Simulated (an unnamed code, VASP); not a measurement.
What PBE and HSE06 cost for BeZn3Te4

The system is a crystal of composition BeZn3Te4. A run at the HSE06 level (8 atoms, 4×4×4 k mesh) took 84 s in the unnamed code, on one NVIDIA H100 GPU and 2 threads of an AMD EPYC 7R13 (Zen 3).

Cell: 8 atoms, space group P-43m, edges of 6.002 Å, angles of 90°, 27.03 Å³ per atom. Single points with forces, stress and bands on a path, computed with the unnamed code. Settings: a 4×4×4 k mesh; no spin polarisation.

Method  Basis        Gap (eV)  Pressure (GPa)  Largest force (eV/Å)  Wall time  Hardware                                            Notes
PBE     PAW, 420 eV  1.73      1.2             0.147                 19 s       2 threads, AMD EPYC 7R13 (Zen 3)
r²SCAN  PAW, 500 eV  2.29      0.0             0.007                 12 s       2 threads, AMD EPYC 7R13 (Zen 3)
HSE06   PAW, 420 eV  2.72      0.4             0.149                 84 s       1 × NVIDIA H100 + 2 threads, AMD EPYC 7R13 (Zen 3)  also fields on a grid
PBE0    PAW, 420 eV  3.33      0.3             0.133                 96 s       1 × NVIDIA H100 + 2 threads, AMD EPYC 7R13 (Zen 3)  also fields on a grid

No ratio to PBE is drawn for r²SCAN, HSE06 or PBE0, since the runs differ in hardware or settings. The gap is 0.99 eV wider with HSE06 than with PBE.

Starting cell: 8 atoms, space group P-43m, edges of 6.050 Å, angles of 90°, 27.68 Å³ per atom. Relaxation of cell and atoms, computed with VASP 6.6.1. Settings: plane waves to 660 eV with PAW (Be, Te, Zn); a 4×4×4 k mesh; no spin polarisation. r²SCAN result: relaxed volume 27.04 Å³/atom, gap 2.28 eV.

r²SCAN includes a first relaxation with PBE.

Each step of the r²SCAN (VASP) run was launched with:
    mpirun -np 1 vasp_std > vasp.out

Times are wall-clock times, each measured once on a shared host, where other jobs can slow it. Other jobs may have used the GPU too. The unnamed code was a development build of December 2026, and later builds may differ in speed. Gaps are read on the k mesh, which can miss the band edges. The results hold for the settings shown, and need not be converged.
